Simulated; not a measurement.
# Timings for ZrBr2Cl2: MP2 and CCSD(T)

ZrBr2Cl2 has 5 atoms, and is taken here as neutral and with spin multiplicity 3, which need not be its ground state. A run at the CCSD(T)/def2-SVP level (131 basis functions) finished in 3.8 min, on 2 threads of an Arm Neoverse V1. Every run below took under five minutes.

Neighbour distances: Zr–Br 2.67 Å, Br–Br 2.86 Å, Zr–Cl 2.34 Å. Single points, computed with an electronic-structure code. Settings: unrestricted; core potential. Each run used 2 threads of an Arm Neoverse V1.

| Method | Basis | Energy (hartree) | Correlation energy (hartree) | Wall time | Notes |
| --- | --- | --- | --- | --- | --- |
| MP2 | def2-TZVPP (236 functions) | −6111.86154 | −1.23467 | 70 s | 28 frozen orbitals |
| CCSD(T) | def2-SVP (131 functions) | −6110.65512 | −0.98412 | 3.8 min | 28 frozen orbitals |

No ratio is drawn from the two times, since the runs differ in settings.

The CCSD(T)/def2-SVP run was launched with `dft run input.yaml --threads 2 --pin off --max-ram 6090MiB --events-out events.jsonl --progress --plain --runs-dir runs`.

Each time is the wall time of a single run on a host shared with other jobs, which makes it rough. The times of the program are those of a development build of December 2026. Unless noted, its times include a search for a lower state from other starts. The results hold for the settings shown, and need not be converged.
